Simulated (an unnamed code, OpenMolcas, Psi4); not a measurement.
# The cost of calculations on C2H4FGa

C2H4FGa (SMILES C=[CH][GaH][F]) has 8 atoms, and is taken here as neutral and with spin multiplicity 1. A run at the CCSD(T)/cc-pVDZ level (89 basis functions) needed 36 s in the unnamed code, on 1 thread of an Arm Neoverse V1.

Neighbour distances include: Ga–F 1.76 Å, Ga–C 1.94 Å, C–C 1.33 Å, Ga–H 1.56 Å. Single points, computed with the unnamed code. Settings: cc-pVDZ (89 functions). Hardware for each run: 1 thread of an Arm Neoverse V1.

| Method | Energy (hartree) | Correlation energy (hartree) | HOMO–LUMO gap (eV) | Wall time | Notes |
| --- | --- | --- | --- | --- | --- |
| PBE | −2102.79383 | – | 4.54 | 8.1 s |  |
| revPBE | −2103.09533 | – | 4.60 | 8.7 s |  |
| r²SCAN | −2103.19136 | – | 5.05 | 18 s |  |
| HF | −2100.74196 | – | 12.26 | 4.2 s |  |
| B3LYP | −2103.34655 | – | 6.32 | 10 s |  |
| PBE0 | −2102.84808 | – | 6.80 | 11 s |  |
| ωB97M-V | −2103.12312 | – | 10.86 | 92 s |  |
| B2PLYP | −2102.72407 | – | – | 15 s | 12 frozen orbitals |
| MP2 | −2101.27895 | −0.53699 | – | 5.4 s | 12 frozen orbitals |
| RPA@PBE | −2101.56512 | −0.87432 | – | 15 s | 12 frozen orbitals |
| CCSD(T) | −2101.33010 | −0.58814 | – | 36 s | 12 frozen orbitals |

At the same numerical settings on the same kind of machine, B2PLYP took about 1.9 times as long as PBE, MP2 about 0.67 times and RPA@PBE about 1.8 times. A ratio under one can come from fewer iterations or a quieter host. No ratio to PBE is drawn for CCSD(T), since the runs differ in settings. MP2 gives 91 % of the correlation energy of CCSD(T).

The geometry is the same as above. Single points, computed with OpenMolcas 26.06. Settings: cc-pVDZ (89 functions). Each one ran with 1 thread of an Intel Xeon Platinum 8259CL (Cascade Lake).

| Method | Energy (hartree) | Correlation energy (hartree) | HOMO–LUMO gap (eV) | Dipole (D) | Notes |
| --- | --- | --- | --- | --- | --- |
| PBE | −2102.79383 | – | 4.54 | 2.62 | also forces |
| r²SCAN | −2103.19128 | – | 5.05 | 2.78 | also forces |
| HF | −2100.74196 | – | 12.26 | 3.21 | also forces |
| B3LYP | −2103.34655 | – | 6.32 | 2.78 | also forces |
| B2PLYP | −2102.72407 | – | – | – | 12 frozen orbitals |
| MP2 | −2101.27895 | −0.53699 | – | – | 12 frozen orbitals |
| CCSD(T) | −2101.33010 | −0.58814 | – | – | 12 frozen orbitals |

MP2 gives 91 % of the correlation energy of CCSD(T).

The geometry is the same as above. Single points, run with Psi4 1.11.

| Method | Basis | Energy (hartree) | Correlation energy (hartree) | HOMO–LUMO gap (eV) | Dipole (D) | Hardware | Notes |
| --- | --- | --- | --- | --- | --- | --- | --- |
| PBE | cc-pVDZ (89 functions) | −2102.79383 | – | 4.54 | 2.62 | 1 thread, Intel Xeon 6975P-C (Granite Rapids) | also forces |
| r²SCAN-D4 | def2-SVP (94 functions) | −2102.83948 | – | 5.07 | 2.76 | 1 thread, AMD EPYC 7R43 (Zen 3) | density fitting |
| MP2 | def2-SVP (94 functions) | −2101.04264 | −0.66281 | – | – | 1 thread, AMD EPYC 7R43 (Zen 3) | 12 frozen orbitals; density fitting; density fitting for correlation |
| CCSD(T) | cc-pVDZ (89 functions) | −2101.33010 | −0.58814 | – | – | 1 thread, Intel Xeon 6975P-C (Granite Rapids) | 12 frozen orbitals |

No ratio to PBE/cc-pVDZ is drawn for r²SCAN-D4/def2-SVP, MP2/def2-SVP or CCSD(T)/cc-pVDZ, since the runs differ in hardware or settings.

The CCSD(T)/cc-pVDZ (unnamed code) run was launched with `dft run molecule.yaml --threads 1 --pin off --max-ram 3480MiB --events-out events.jsonl --progress --plain --runs-dir runs`.

Each time is the wall time of a single run on a shared host, where other jobs can slow it. The times of the unnamed code are those of a development build of December 2026. Unless noted, its times include a search for a lower state from other starts. The results hold for the settings shown, and need not be converged.
